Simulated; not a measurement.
# What r²SCAN and CCSD(T) cost for C4H5GeNO2

C4H5GeNO2 (SMILES O=Cc1nco[c]1[GeH3]) has 13 atoms, and is taken here as neutral and with spin multiplicity 1. A run at the CCSD(T)/def2-SVP level (155 basis functions) took 66 s, on 2 threads of an Intel Xeon Platinum 8488C (Sapphire Rapids). Every run below took under five minutes.

Neighbour distances include: Ge–C 1.95 Å, C–O 1.22 to 1.36 Å, C–N 1.29 to 1.39 Å, C–C 1.38 to 1.46 Å. Single points, computed with an electronic-structure code. Hardware for each run: 2 threads of an Intel Xeon Platinum 8488C (Sapphire Rapids).
- MP2 (def2-TZVPP, 335 functions; 16 frozen orbitals): 19 s; energy −2435.56186 hartree, correlation energy −1.53632 hartree
- CCSD(T) (def2-SVP, 155 functions; 16 frozen orbitals): 66 s; energy −2434.69180 hartree, correlation energy −1.34558 hartree

No cost ratio is given, since the runs differ in settings.

Another geometry was used too. Neighbour distances include: Ge–C 1.93 Å, C–O 1.21 to 1.35 Å, C–N 1.29 to 1.37 Å, C–C 1.38 to 1.44 Å. Single point, computed with an electronic-structure code. Settings: def2-SVP (155 functions); no search from other starts. r²SCAN-D4 took 2.9 s on 2 threads of an Intel Xeon Platinum 8488C (Sapphire Rapids). Result: energy −2436.87406 hartree, HOMO–LUMO gap 3.74 eV.

The CCSD(T)/def2-SVP run was launched with `dft run input.yaml --threads 2 --pin off --max-ram 5220MiB --events-out events.jsonl --progress --plain --runs-dir runs`.

Each time is the wall time of a single run on a shared host, where other jobs can slow it. The times of the program are those of a development build of December 2026. Unless noted, its times include a search for a lower state from other starts. The results hold for the settings shown, and need not be converged.
